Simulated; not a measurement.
What PBE and PBE0 cost for LaGa11O18

The system is a supercell of composition LaGa11O18 with a charge of +1 per cell. A run at the PBE0 level (30 atoms, 1×1×1 shifted k mesh) needed 22 s, on one NVIDIA H100 GPU and 2 threads of an AMD EPYC 7R13 (Zen 3), building on an earlier run.

Cell: 30 atoms, edges of 9.250, 5.877 and 6.416 Å, angles of 103.3°, 103.9° and 90°, 10.96 Å³ per atom. Single points with forces, run with an electronic-structure code. Settings: plane waves to 420 eV with PAW (an earlier set); a 1×1×1 shifted k mesh; spin-polarised; total moment held. Hardware for each run: one NVIDIA H100 GPU and 2 threads of an AMD EPYC 7R13 (Zen 3).

Method  Gap (eV)  Largest force (eV/Å)  Net moment (μB)  Wall time  Notes
PBE     0.05      7.549                 1.00             4.0 s
PBE0    1.75      8.465                 1.00             22 s       started from an earlier run

No ratio is drawn from the two times, since the runs differ in settings. The gap is 1.70 eV wider with PBE0 than with PBE. At one k point in this cell, the results of PBE0 may be off. The forces show that the atoms are well away from equilibrium.

Each time is the wall time of a single run on a host shared with other jobs, which makes it rough. Other jobs may have used the GPU too. The program was a development build of December 2026, and later builds may differ in speed. With spin, its times can include a search for a lower state. Gaps lie between the cell's highest filled and lowest empty level on the k mesh. The 1×1×1 mesh is coarse, and a denser one would cost more. The results hold for the settings shown, and need not be converged.
